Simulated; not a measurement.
# What HF and r²SCAN cost for C3H9BClP

C3H9BClP (SMILES C=CC(Cl)[BH2-][PH3+]) has 15 atoms, and is taken here as neutral and with spin multiplicity 1. A run at the r²SCAN-D4/def2-SVP level (137 basis functions) finished in 1.8 s, on 4 threads of an Arm Neoverse V1.

Neighbour distances include: C–Cl 1.81 Å, B–P 1.93 Å, C–C 1.32 to 1.48 Å, B–C 1.65 Å. Single points, run with an electronic-structure code. Hardware for each run: 4 threads of an Arm Neoverse V1.

| Method | Basis | Energy (hartree) | Wall time | Notes |
| --- | --- | --- | --- | --- |
| r²SCAN-D4 | def2-SVP (137 functions) | −945.58448 | 1.8 s | no search from other starts |
| HF | STO-3G (47 functions) | −933.27116 | 0.18 s |  |

No ratio is drawn from the two times, since the runs differ in settings.

The r²SCAN-D4/def2-SVP run was launched with `dft run input.yaml --threads 4 --pin off --max-ram 7830MiB --events-out events.jsonl --progress --plain --runs-dir runs`.

Each time is the wall time of a single run on a shared host, where other jobs can slow it. The program was a development build of December 2026, and later builds may differ in speed. Unless noted, its times include a search for a lower state from other starts. The results hold for the settings shown, and need not be converged.
